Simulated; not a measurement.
# Ta3PN2: results and run times by method

The system is a crystal of composition Ta3PN2. A relaxation of cell and atoms at the r²SCAN level (12 atoms, 6×6×6 k mesh) took 12 min, on 2 threads of an Intel Xeon at 2.5 GHz (Skylake/Cascade Lake).

Starting cell: 12 atoms, space group Ama2, edges of 5.531, 5.531 and 6.030 Å, angles of 90°, 90° and 120°, 13.31 Å³ per atom. Relaxation of cell and atoms, computed with an electronic-structure code. Settings: plane waves to 500 eV with PAW; a 6×6×6 k mesh; no spin polarisation. r²SCAN took 12 min on 2 threads of an Intel Xeon at 2.5 GHz (Skylake/Cascade Lake). Result: relaxed volume 13.42 Å³/atom, no gap.

Starting cell: 12 atoms, space group Ama2, edges of 5.503, 5.503 and 6.000 Å, angles of 90°, 90° and 120°, 13.11 Å³ per atom. Relaxation of cell and atoms, run with an electronic-structure code. Settings: plane waves to 420 eV with PAW; a 6×6×6 k mesh; no spin polarisation. PBEsol took 4.4 min on 2 threads of an Intel Xeon Platinum 8259CL (Cascade Lake). Result: relaxed volume 13.19 Å³/atom, no gap.

The r²SCAN run was launched with `dft run input.yaml --threads 2 --pin off --max-ram 5120MiB --backend cpu --events-out ev --progress --plain --runs-dir out`.

Times are wall-clock times, each measured once on a shared host, where other jobs can slow it. The program was a development build of December 2026, and later builds may differ in speed. The results hold for the settings shown, and need not be converged.
